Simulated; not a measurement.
What HF and r²SCAN cost for SnSi2NH6Cl

SnSi2NH6Cl has 11 atoms, and is taken here as neutral and with spin multiplicity 1. A run at the r²SCAN-D4/def2-SVP level (124 basis functions) took 2.5 s, on 2 threads of a virtual AMD Turin (Zen 5). Every run below took under ten seconds.

Neighbour distances include: Sn–Cl 2.63 Å, Sn–Si 2.61 Å, Si–Cl 2.07 Å, Si–N 1.69 to 1.80 Å. Single points, computed with an electronic-structure code. Each run used 2 threads of a virtual AMD Turin (Zen 5).

Method     Basis                     Energy (hartree)  HOMO–LUMO gap (eV)  Wall time  Notes
r²SCAN-D4  def2-SVP (124 functions)  −1311.51058       3.19                2.5 s      no search from other starts; core potential
HF         STO-3G (65 functions)     −7046.38847       –                   0.93 s

No ratio is drawn from the two times, since the runs differ in settings.

The r²SCAN-D4/def2-SVP run was launched with:
    dft run input.yaml --threads 2 --pin off --max-ram 5220MiB --events-out events.jsonl --progress --plain --runs-dir runs

Each time is the wall time of a single run on a shared host, where other jobs can slow it. The times of the program are those of a development build of December 2026. Unless noted, its times include a search for a lower state from other starts. Results belong to these settings; their convergence is not shown here.
